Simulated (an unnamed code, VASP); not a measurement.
# How long does r²SCAN take for CaCdF4?

The system is a crystal of composition CaCdF4. A relaxation of cell and atoms at the r²SCAN+rVV10 level (6 atoms, 4×6×4 k mesh) finished in 44 min in VASP, with 1 MPI rank on an Intel Xeon.

Starting cell: 6 atoms, space group Cmmm, edges of 5.127, 3.528 and 5.126 Å, angles of 90°, 90.6° and 90°, 15.45 Å³ per atom. Relaxation of cell and atoms, run with VASP 6.6.1. Settings: plane waves to 660 eV with PAW (Ca_sv, Cd, F); a 4×6×4 k mesh; no spin polarisation. r²SCAN+rVV10 took 44 min with 1 MPI rank on an Intel Xeon. Result: relaxed volume 15.46 Å³/atom, gap 5.15 eV.

The time of r²SCAN+rVV10 includes a first relaxation with PBE, which took 9.2 min.

Starting cell: 6 atoms, edges of 5.538, 3.274 and 5.538 Å, angles of 90°, 103.9° and 90°, 16.25 Å³ per atom. Relaxation of cell and atoms, computed with the unnamed code. Settings: plane waves to 420 eV with PAW; a 4×6×4 k mesh; no spin polarisation; PBEsol. Result: relaxed volume 15.45 Å³/atom, gap 4.46 eV.

Each step of the r²SCAN+rVV10 run was launched with `mpirun -np 1 vasp_std > vasp.out`.

Each time is the wall time of a single run on a shared host, where other jobs can slow it. Gaps are read on the k mesh, which can miss the band edges. Results belong to these settings; their convergence is not shown here.
